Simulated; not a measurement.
# Timings for Li4NCl: PBEsol and r²SCAN

The system is a crystal of composition Li4NCl. A relaxation of cell and atoms at the r²SCAN+rVV10 level (6 atoms, 6×6×6 k mesh) took 18 s, on 2 threads of an AMD EPYC 7R13 (Zen 3). Every run below took under a minute.

Starting cell: 6 atoms, space group F-43m, edges of 4.682 Å, angles of 60°, 12.09 Å³ per atom. Relaxation of cell and atoms, computed with an electronic-structure code. Further output: fields on a grid. Settings: plane waves to 500 eV with PAW; a 6×6×6 k mesh; no spin polarisation. r²SCAN+rVV10 took 18 s on 2 threads of an AMD EPYC 7R13 (Zen 3). Result: relaxed volume 12.26 Å³/atom, no gap.

Starting cell: 6 atoms, space group F-43m, edges of 4.715 Å, angles of 60°, 12.35 Å³ per atom. Relaxation of cell and atoms, computed with an electronic-structure code. Further output: fields on a grid. Settings: plane waves to 420 eV with PAW; a 6×6×6 k mesh; no spin polarisation. PBEsol took 7.1 s on 2 threads of an AMD EPYC 7R13 (Zen 3). Result: relaxed volume 12.09 Å³/atom, no gap.

The r²SCAN+rVV10 run was launched with `dft run input.yaml --threads 2 --pin off --max-ram 20275MiB --backend cpu --events-out ev --progress --plain --runs-dir out`.

Times are wall-clock times, each measured once on a host shared with other jobs, which makes it rough. The program was a development build of December 2026, and later builds may differ in speed. The results hold for the settings shown, and need not be converged.
